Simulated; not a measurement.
What HF and r²SCAN cost for C5H7ClO

C5H7ClO (SMILES ClC=CC1CCO1) has 14 atoms, and is taken here as neutral and with spin multiplicity 1. A run at the r²SCAN-D4/def2-SVP level (137 basis functions) finished in 2.0 s, on 4 threads of an Arm Neoverse V1. Every run below took under ten seconds.

Neighbour distances: C–Cl 1.72 Å, C–O 1.43 Å, C–C 1.32 to 1.54 Å, C–H 1.08 to 1.10 Å. Single points, run with an electronic-structure code. Hardware for each run: 4 threads of an Arm Neoverse V1.

Method     Basis                     Energy (hartree)  Wall time  Notes
r²SCAN-D4  def2-SVP (137 functions)  −729.57213        2.0 s      no search from other starts
HF         STO-3G (46 functions)     −719.47196        0.18 s

No ratio is drawn from the two times, since the runs differ in settings.

The r²SCAN-D4/def2-SVP run was launched with:
    dft run input.yaml --threads 4 --pin off --max-ram 7830MiB --events-out events.jsonl --progress --plain --runs-dir runs

Times are wall-clock times, each measured once on a shared host, where other jobs can slow it. The program was a development build of December 2026, and later builds may differ in speed. Unless noted, its times include a search for a lower state from other starts. Results belong to these settings; their convergence is not shown here.
